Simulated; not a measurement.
# What PBE and PBE0 cost for Cu3N3H6

Cu3N3H6 has 12 atoms, and is taken here with a charge of +1 and with spin multiplicity 2. A run at the PBE0-D4/def2-TZVP level (264 basis functions) finished in 2.0 min, on 4 threads of an Arm Neoverse V1.

Neighbour distances: Cu–Cu 2.55 Å, Cu–N 1.92 Å, N–H 1.02 Å. Single points, run with an electronic-structure code. Settings: def2-TZVP (264 functions); unrestricted; no search from other starts. Hardware for each run: 4 threads of an Arm Neoverse V1.

| Method | Energy (hartree) | Wall time | Notes |
| --- | --- | --- | --- |
| PBE-D4 | −5088.53286 | 27 s | started from an earlier run |
| PBE0-D4 | −5088.50262 | 2.0 min |  |

No cost ratio is given, since the runs differ in settings.

The PBE0-D4 run was launched with `dft run in.yaml --threads 4 --pin off --events-out ev --progress --plain --max-ram 4787MiB`.

Each time is the wall time of a single run on a host shared with other jobs, which makes it rough. The program was a development build of December 2026, and later builds may differ in speed. The results hold for the settings shown, and need not be converged.
